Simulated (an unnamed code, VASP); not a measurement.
# The cost of calculations on Cu19Sn

The system is a slab of composition Cu19Sn. A relaxation of the atoms at the r²SCAN+rVV10 level (20 atoms, 9×9×1 k mesh) took 7.9 min in the unnamed code, on 4 threads of an Intel Xeon Platinum 8488C (Sapphire Rapids).

Starting cell: 20 atoms, edges of 5.040, 5.040 and 20.230 Å, angles of 90°, 90° and 120°. Relaxation of the atoms, run with the unnamed code. Further output: fields on a grid. Settings: plane waves to 500 eV with PAW (an earlier set); a 9×9×1 k mesh; no spin polarisation. r²SCAN+rVV10 took 7.9 min on 4 threads of an Intel Xeon Platinum 8488C (Sapphire Rapids). Result: no gap.

Another structure of this composition, at the start: 20 atoms, edges of 5.132, 5.132 and 20.381 Å, angles of 90°, 90° and 120°. Relaxation of the atoms, run with VASP 6.6.1. Settings: plane waves to 520 eV with PAW (Cu, Sn_d); a 6×6×1 k mesh; no spin polarisation; PBE. Result: no gap.

The r²SCAN+rVV10 run was launched with `dft run input.yaml --threads 4 --pin off --max-ram 10240MiB --backend cpu --events-out ev --progress --plain --runs-dir out`.

Times are wall-clock times, each measured once on a shared host, where other jobs can slow it. The times of the unnamed code are those of a development build of December 2026. Results belong to these settings; their convergence is not shown here.
